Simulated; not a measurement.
# Li3ZrO at 2 levels of theory: results, times and hardware

The system is a periodic cell of composition Li3ZrO. A run at the r²SCAN level (5 atoms, 8×8×8 k mesh) needed 65 s, on 1 thread of an Intel Xeon at 2.5 GHz (Skylake/Cascade Lake).

Starting cell: 5 atoms, space group P-1, edges of 4.082, 4.437 and 4.503 Å, angles of 64.9°, 66.9° and 64.2°, 12.86 Å³ per atom. Relaxation of cell and atoms, run with an electronic-structure code. Settings: plane waves to 420 eV with PAW; a 5×4×4 k mesh; no spin polarisation. PBE took 2.5 min on 1 thread of an Intel Xeon at 2.5 GHz (Skylake/Cascade Lake). Result: relaxed volume 15.63 Å³/atom, no gap.

Another cell: 5 atoms, space group Pmmm, edges of 4.080, 4.215 and 4.557 Å, angles of 90°, 90.1° and 90°, 15.67 Å³ per atom. Single point with forces and stress, computed with an electronic-structure code. Settings: plane waves to 500 eV with PAW; an 8×8×8 k mesh; no spin polarisation. r²SCAN took 65 s on 1 thread of an Intel Xeon at 2.5 GHz (Skylake/Cascade Lake). Result: no gap, pressure −0.4 GPa.

The r²SCAN run was launched with `dft run input.yaml --threads 1 --pin off --max-ram 2560MiB --backend cpu --events-out ev --progress --plain --runs-dir out`.

Times are wall-clock times, each measured once on a shared host, where other jobs can slow it. The program was a development build of December 2026, and later builds may differ in speed. The results hold for the settings shown, and need not be converged.
